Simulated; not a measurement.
# The cost of calculations on C2H3B2F

C2H3B2F (SMILES FB1C2BC12) has 8 atoms, and is taken here as neutral and with spin multiplicity 1. A run at the MP2/def2-TZVPP level (197 basis functions) took 9.9 s, on 1 thread of an AMD EPYC 7R43 (Zen 3). Every run below took under a minute.

Neighbour distances include: B–F 1.32 Å, C–C 1.84 Å, B–C 1.51 Å, C–H 1.10 Å. Single points, run with an electronic-structure code. Each one ran with 1 thread of an AMD EPYC 7R43 (Zen 3).

| Method | Basis | Energy (hartree) | Correlation energy (hartree) | HOMO–LUMO gap (eV) | Dipole (D) | Wall time | Notes |
| --- | --- | --- | --- | --- | --- | --- | --- |
| PBE0 | def2-TZVPD (215 functions) | −227.38342 | – | 7.98 | 1.46 | 14 s | also forces |
| MP2 | def2-TZVPP (197 functions) | −227.12425 | −0.74560 | – | – | 9.9 s | 5 frozen orbitals |
| CCSD(T) | def2-SVP (85 functions) | −226.76630 | −0.65066 | – | – | 8.7 s | 5 frozen orbitals |

No ratio to PBE0/def2-TZVPD is drawn for MP2/def2-TZVPP or CCSD(T)/def2-SVP, since the runs differ in settings.

Another geometry was used too. Neighbour distances include: B–F 1.32 Å, C–C 1.73 Å, B–C 1.50 to 1.51 Å, C–H 1.08 Å. Single point, run with an electronic-structure code. Settings: def2-SVP (85 functions); no search from other starts. r²SCAN-D4 took 3.9 s on 1 thread of an AMD EPYC 7R43 (Zen 3). Result: energy −227.25816 hartree, HOMO–LUMO gap 6.05 eV.

The MP2/def2-TZVPP run was launched with `dft run input.yaml --threads 1 --pin off --max-ram 2610MiB --events-out events.jsonl --progress --plain --runs-dir runs`.

Each time is the wall time of a single run on a shared host, where other jobs can slow it. The times of the program are those of a development build of December 2026. Unless noted, its times include a search for a lower state from other starts. Results belong to these settings; their convergence is not shown here.
